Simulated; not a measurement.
# The cost of calculations on C5H7FN2S

C5H7FN2S (SMILES CC(CF)c1ncsn1) has 16 atoms, and is taken here as neutral and with spin multiplicity 1. A run at the CCSD(T)/def2-SVP level (165 basis functions) finished in 92 s, on 4 threads of an Arm Neoverse V1. Every run below took under five minutes.

Neighbour distances include: N–S 1.68 Å, C–S 1.74 Å, C–F 1.39 Å, C–N 1.31 to 1.38 Å. Single points, computed with an electronic-structure code. Each run used 4 threads of an Arm Neoverse V1.
- MP2 (def2-TZVPP, 388 functions; 13 frozen orbitals): 20 s; energy −801.07875 hartree, correlation energy −1.64793 hartree
- CCSD(T) (def2-SVP, 165 functions; 13 frozen orbitals): 92 s; energy −800.24893 hartree, correlation energy −1.42946 hartree

No cost ratio is given, since the runs differ in settings.

Another geometry was used too. Neighbour distances include: N–S 1.63 Å, C–S 1.73 Å, C–F 1.37 Å, C–N 1.29 to 1.36 Å. Single point, computed with an electronic-structure code. Settings: def2-SVP (165 functions); no search from other starts. r²SCAN-D4 took 3.6 s on 4 threads of an Arm Neoverse V1. Result: energy −801.60605 hartree.

The CCSD(T)/def2-SVP run was launched with `dft run input.yaml --threads 4 --pin off --max-ram 7830MiB --events-out events.jsonl --progress --plain --runs-dir runs`.

Each time is the wall time of a single run on a shared host, where other jobs can slow it. The times of the program are those of a development build of December 2026. Unless noted, its times include a search for a lower state from other starts. The results hold for the settings shown, and need not be converged.
